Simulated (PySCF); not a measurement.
# What PBE and PBE0 cost for C5H3N3S

C5H3N3S (SMILES [H]N=Cc1cnsc1C#N) has 12 atoms, and is taken here as neutral and with spin multiplicity 1. An NMR calculation at the PBE0/pcSseg-1 level (175 basis functions) needed 45 s in PySCF, on 1 thread of an Arm Neoverse N1.

Neighbour distances include: N–S 1.62 Å, C–S 1.73 Å, C–N 1.15 to 1.30 Å, C–C 1.39 to 1.46 Å. NMR calculations with field gradients, run with PySCF 2.14.0 (with in-house routines). Settings: density fitting. Each one ran with 1 thread of an Arm Neoverse N1.

| Method | Basis | Mean C shielding (ppm) | Mean H shielding (ppm) | HOMO–LUMO gap (eV) | Wall time | Notes |
| --- | --- | --- | --- | --- | --- | --- |
| PBE | ANO-RCC-VDZP (145 functions) | 48.7 | 21.39 | 2.70 | 2.1 min | also a triplet excitation |
| PBE0 | pcSseg-1 (175 functions) | 42.1 | 21.55 | 5.03 | 45 s | also fields on a grid |

No cost ratio is given, since the runs differ in settings.

Each time is the wall time of a single run on a host shared with other jobs, which makes it rough. The results hold for the settings shown, and need not be converged.
